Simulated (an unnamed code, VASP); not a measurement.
# B4N4: results and run times by method

The system is a sheet of composition B4N4. A relaxation of the atoms at the r²SCAN+rVV10 level (8 atoms, 12×12×1 k mesh) needed 33 s in the unnamed code, on 4 threads of an AMD EPYC 7R43 (Zen 3).

Starting cell: 8 atoms, edges of 2.501, 2.501 and 27.053 Å, angles of 90°, 90° and 120°. Relaxation of the atoms, run with the unnamed code. Settings: plane waves to 560 eV with PAW; a 12×12×1 k mesh; no spin polarisation. r²SCAN+rVV10 took 33 s on 4 threads of an AMD EPYC 7R43 (Zen 3). Result: gap 4.84 eV.

Another structure of this composition, at the start: 8 atoms, edges of 2.489, 2.489 and 26.985 Å, angles of 90°, 90° and 120°. Relaxation of the atoms, run with VASP 6.6.1. Settings: plane waves to 520 eV with PAW (B, N); a 12×12×1 k mesh; no spin polarisation. LDA result: gap 4.12 eV.

The r²SCAN+rVV10 run was launched with `dft run input.yaml --threads 4 --pin off --max-ram 8192MiB --backend cpu --events-out ev --progress --plain --runs-dir out`.

Times are wall-clock times, each measured once on a host shared with other jobs, which makes it rough. The times of the unnamed code are those of a development build of December 2026. Gaps are read on the k mesh, which can miss the band edges. The results hold for the settings shown, and need not be converged.
